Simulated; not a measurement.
# Timings for C3H4F3NS: r²SCAN, CCSD(T) and more

C3H4F3NS (SMILES NC(S)=CC(F)(F)F) has 12 atoms, and is taken here as neutral and with spin multiplicity 1. A run at the CCSD(T)/def2-SVP level (136 basis functions) took 61 s, on 2 threads of an Arm Neoverse V2. Every run below took under five minutes.

Neighbour distances include: C–S 1.78 Å, C–F 1.34 to 1.36 Å, C–N 1.37 Å, C–C 1.36 to 1.49 Å. Single points, run with an electronic-structure code. Each one ran with 2 threads of an Arm Neoverse V2.
- MP2 (def2-TZVPP, 315 functions; 12 frozen orbitals): 16 s; energy −868.03830 hartree, correlation energy −1.60612 hartree
- CCSD(T) (def2-SVP, 136 functions; 12 frozen orbitals): 61 s; energy −867.04844 hartree, correlation energy −1.32365 hartree

No cost ratio is given, since the runs differ in settings.

Another geometry was used too. Neighbour distances include: C–S 1.77 Å, C–F 1.34 to 1.36 Å, C–N 1.35 Å, C–C 1.35 to 1.47 Å. Single point, run with an electronic-structure code. Settings: def2-SVP (136 functions); no search from other starts. r²SCAN-D4 took 3.3 s on 2 threads of an Arm Neoverse V2. Result: energy −868.46653 hartree, HOMO–LUMO gap 4.97 eV.

The CCSD(T)/def2-SVP run was launched with `dft run input.yaml --threads 2 --pin off --max-ram 5220MiB --events-out events.jsonl --progress --plain --runs-dir runs`.

Each time is the wall time of a single run on a host shared with other jobs, which makes it rough. The program was a development build of December 2026, and later builds may differ in speed. Unless noted, its times include a search for a lower state from other starts. The results hold for the settings shown, and need not be converged.
